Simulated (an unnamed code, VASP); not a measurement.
# What PBE and r²SCAN cost for SrC2

The system is a crystal of composition SrC2. A relaxation of cell and atoms at the r²SCAN level (3 atoms, 6×6×6 k mesh) took 36 min in VASP, with 1 MPI rank on an AMD EPYC 7R13 (Zen 3).

Starting cell: 3 atoms, space group Immm, edges of 4.228 Å, angles of 124.8°, 106.6° and 98.3°, 18.26 Å³ per atom. Relaxation of cell and atoms, run with VASP 6.6.1. Settings: plane waves to 660 eV with PAW (C, Sr_sv); a 6×6×6 k mesh; no spin polarisation. r²SCAN took 36 min with 1 MPI rank on an AMD EPYC 7R13 (Zen 3). Result: relaxed volume 19.61 Å³/atom, gap 2.94 eV.

The time of r²SCAN includes a first relaxation with PBE, which took 4.8 min. A busy host probably lengthened the run of r²SCAN.

Starting cell: 3 atoms, space group Immm, edges of 4.333 Å, angles of 123.8°, 108.1° and 97.6°, 19.74 Å³ per atom. Relaxation of cell and atoms, computed with the unnamed code. Settings: plane waves to 420 eV with PAW; an 8×8×8 k mesh; no spin polarisation. PBE result: relaxed volume 19.76 Å³/atom, gap 2.56 eV.

Each step of the r²SCAN run was launched with `mpirun -np 1 vasp_std > vasp.out`.

Times are wall-clock times, each measured once on a host shared with other jobs, which makes it rough. Gaps are read on the k mesh, which can miss the band edges. The results hold for the settings shown, and need not be converged.
